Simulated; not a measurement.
# CH7BOSi at 11 levels of theory: results, times and hardware

CH7BOSi (SMILES CB[SiH2]O) has 11 atoms, and is taken here as neutral and with spin multiplicity 1. A run at the CCSD(T)/def2-TZVPP level (233 basis functions) finished in 6.2 min, on 2 threads of an Arm Neoverse V2. Every run below took under ten minutes.

Neighbour distances include: Si–O 1.66 Å, B–Si 2.01 Å, B–C 1.55 Å, Si–H 1.49 to 1.50 Å. Single points, run with an electronic-structure code. Each run used 2 threads of an Arm Neoverse V2.

| Method | Basis | Energy (hartree) | Correlation energy (hartree) | HOMO–LUMO gap (eV) | Dipole (D) | Wall time | Notes |
| --- | --- | --- | --- | --- | --- | --- | --- |
| LDA | def2-TZVPP (233 functions) | −429.56070 | – | 3.26 | – | 1.5 s |  |
| BLYP-D4 | def2-TZVPP (233 functions) | −431.92141 | – | 3.51 | – | 2.3 s |  |
| B97M-V | def2-TZVPP (233 functions) | −431.88423 | – | 4.00 | – | 11 s |  |
| r²SCAN-D4 | def2-TZVPP (233 functions) | −431.85951 | – | 4.01 | 2.17 | 5.5 s | also forces |
| CAM-B3LYP-D4 | def2-TZVPP (233 functions) | −431.91415 | – | 8.21 | – | 3.7 s |  |
| HSE06-D4 | def2-TZVPP (233 functions) | −431.66411 | – | 4.89 | – | 3.4 s |  |
| PBE0-D4 | def2-TZVPP (233 functions) | −431.67949 | – | 5.68 | – | 3.1 s |  |
| B2PLYP | def2-TZVPP (233 functions) | −431.72950 | – | – | – | 6.0 s | 8 frozen orbitals |
| MP2 | def2-QZVPP (451 functions) | −431.22297 | −0.68951 | – | – | 28 s | 8 frozen orbitals |
| RPA@PBE | def2-TZVPP (233 functions) | −431.58230 | −1.11254 | – | – | 7.0 s | 8 frozen orbitals |
| CCSD(T) | def2-TZVPP (233 functions) | −431.23172 | −0.71436 | – | – | 6.2 min | 8 frozen orbitals |

With matching settings and hardware, B2PLYP/def2-TZVPP took about 4.0 times as long as LDA/def2-TZVPP, RPA@PBE/def2-TZVPP about 4.7 times and CCSD(T)/def2-TZVPP about 250 times. No ratio to LDA/def2-TZVPP is drawn for r²SCAN-D4/def2-TZVPP or MP2/def2-QZVPP, since the runs differ in settings.

The CCSD(T)/def2-TZVPP run was launched with `dft run in.yaml --threads 2 --pin off --events-out ev --progress --plain --max-ram 4352MiB`.

Times are wall-clock times, each measured once on a shared host, where other jobs can slow it. The times of the program are those of a development build of December 2026. Unless noted, its times include a search for a lower state from other starts. The results hold for the settings shown, and need not be converged.
